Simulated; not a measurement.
# Timings for CCuFO: PBE, PBE0 and more

CCuFO has 4 atoms, and is taken here as neutral and with spin multiplicity 3, which need not be its ground state. A run at the PBE0-D4/def2-TZVP level (138 basis functions) finished in 11 s, on 4 threads of an Intel Xeon Platinum 8259CL (Cascade Lake). Every run below took under a minute.

Neighbour distances: Cu–F 1.76 Å, Cu–C 1.79 Å, C–O 1.13 Å. Single points, run with an electronic-structure code. Settings: def2-TZVP (138 functions); unrestricted; no search from other starts. Each one ran with 4 threads of an Intel Xeon Platinum 8259CL (Cascade Lake).
- PBE-D4 (started from an earlier run): 14 s; energy −1853.23628 hartree
- r²SCAN-D4 (started from an earlier run): 25 s; energy −1853.58926 hartree
- PBE0-D4: 11 s; energy −1853.22947 hartree

No ratio to PBE-D4 is drawn for r²SCAN-D4 or PBE0-D4, because of different settings or a start from an earlier run.

The PBE0-D4 run was launched with `dft run in.yaml --threads 4 --pin off --events-out ev --progress --plain --max-ram 3916MiB`.

Each time is the wall time of a single run on a host shared with other jobs, which makes it rough. The times of the program are those of a development build of December 2026. The results hold for the settings shown, and need not be converged.
